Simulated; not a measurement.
# Timings for CH4AlPSi: r²SCAN, CCSD(T) and more

CH4AlPSi (SMILES [CH3][Al]1[SiH]=[P]1) has 8 atoms, and is taken here as neutral and with spin multiplicity 1. A run at the CCSD(T)/def2-SVP level (88 basis functions) took 3.3 s, on 1 thread of an Intel Xeon 6975P-C (Granite Rapids). Every run below took under ten seconds.

Neighbour distances include: Si–P 2.16 Å, Al–P 2.28 Å, Al–Si 2.30 Å, Al–C 1.95 Å. Single points, computed with an electronic-structure code. Each one ran with 1 thread of an Intel Xeon 6975P-C (Granite Rapids).

| Method | Basis | Energy (hartree) | Correlation energy (hartree) | HOMO–LUMO gap (eV) | Dipole (D) | Wall time | Notes |
| --- | --- | --- | --- | --- | --- | --- | --- |
| PBE0 | def2-TZVPD (202 functions) | −913.40103 | – | 3.86 | 2.55 | 6.9 s | also forces |
| MP2 | def2-TZVPP (213 functions) | −912.30792 | −0.50769 | – | – | 5.4 s | 16 frozen orbitals |
| CCSD(T) | def2-SVP (88 functions) | −911.92645 | −0.47215 | – | – | 3.3 s | 16 frozen orbitals |

No ratio to PBE0/def2-TZVPD is drawn for MP2/def2-TZVPP or CCSD(T)/def2-SVP, since the runs differ in settings.

Another geometry was used too. Neighbour distances include: Si–P 2.23 Å, Al–P 2.26 Å, Al–Si 2.46 Å, Al–C 2.01 Å. Single point, run with an electronic-structure code. Settings: def2-SVP (88 functions); no search from other starts. r²SCAN-D4 took 1.2 s on 1 thread of an Intel Xeon 6975P-C (Granite Rapids). Result: energy −913.36215 hartree.

The CCSD(T)/def2-SVP run was launched with `dft run input.yaml --threads 1 --pin off --max-ram 2610MiB --events-out events.jsonl --progress --plain --runs-dir runs`.

Times are wall-clock times, each measured once on a host shared with other jobs, which makes it rough. The times of the program are those of a development build of December 2026. Unless noted, its times include a search for a lower state from other starts. The results hold for the settings shown, and need not be converged.
